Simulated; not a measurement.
# C4H7F3OS: results and run times by method

C4H7F3OS (SMILES CC(S(C)=O)C(F)(F)F) has 16 atoms, and is taken here as neutral and with spin multiplicity 1. A run at the r²SCAN-D4/def2-SVP level (165 basis functions) needed 2.4 s, on 4 threads of an Arm Neoverse V2.

Neighbour distances include: S–O 1.46 Å, C–S 1.84 to 1.91 Å, C–F 1.34 to 1.35 Å, C–C 1.51 to 1.52 Å. Single points, computed with an electronic-structure code. Each one ran with 4 threads of an Arm Neoverse V2.
- r²SCAN-D4 (def2-SVP, 165 functions; no search from other starts): 2.4 s; energy −928.74321 hartree
- HF (STO-3G, 56 functions): 0.26 s; energy −914.67535 hartree

No cost ratio is given, since the runs differ in settings.

The r²SCAN-D4/def2-SVP run was launched with `dft run input.yaml --threads 4 --pin off --max-ram 7830MiB --events-out events.jsonl --progress --plain --runs-dir runs`.

Each time is the wall time of a single run on a shared host, where other jobs can slow it. The times of the program are those of a development build of December 2026. Unless noted, its times include a search for a lower state from other starts. Results belong to these settings; their convergence is not shown here.
